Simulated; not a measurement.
The cost of calculations on Zn48O49

The system is a supercell of composition Zn48O49 with a charge of −2 per cell. A run at the HSE06 level (97 atoms, 1×1×1 shifted k mesh) finished in 38 s, on one NVIDIA GB200 GPU and 8 threads of an Arm Neoverse V2.

Cell: 97 atoms, edges of 11.362, 11.362 and 10.588 Å, angles of 90°, 90° and 120°, 12.20 Å³ per atom. Single points with forces, computed with an electronic-structure code. Settings: no spin polarisation. Hardware for each run: one NVIDIA H100 GPU and 4 threads of an AMD EPYC 7R13 (Zen 3).

Method  Basis                         k mesh         Gap (eV)  Largest force (eV/Å)  Wall time
PBE     PAW (an earlier set), 420 eV  1×1×1 shifted  1.32      0.075                 5.3 s
r²SCAN  PAW (an earlier set), 500 eV  1×1×1          0.46      0.244                 6.1 s

No ratio is drawn from the two times, since the runs differ in settings.

Another structure of this composition: 97 atoms, edges of 9.690, 11.189 and 10.429 Å, angles of 90°, 11.66 Å³ per atom. Single point with forces, populations and analysis of states, computed with an electronic-structure code. Settings: plane waves to 420 eV with PAW; a 1×1×1 shifted k mesh; no spin polarisation; symmetry off. HSE06 took 38 s on one NVIDIA GB200 GPU and 8 threads of an Arm Neoverse V2. Result: gap 2.47 eV, largest force 0.166 eV/Å.

The HSE06 run was launched with:
    dft run in.yaml --threads 8 --pin off --max-ram 118750MiB --runs-dir r --events-out ev --progress --plain --backend cuda --devices 0, --max-vram 170GiB

Times are wall-clock times, each measured once on a host shared with other jobs, which makes it rough. Other jobs may have used the GPU too. The times of the program are those of a development build of December 2026. Gaps lie between the cell's highest filled and lowest empty level on the k mesh. Results belong to these settings; their convergence is not shown here.
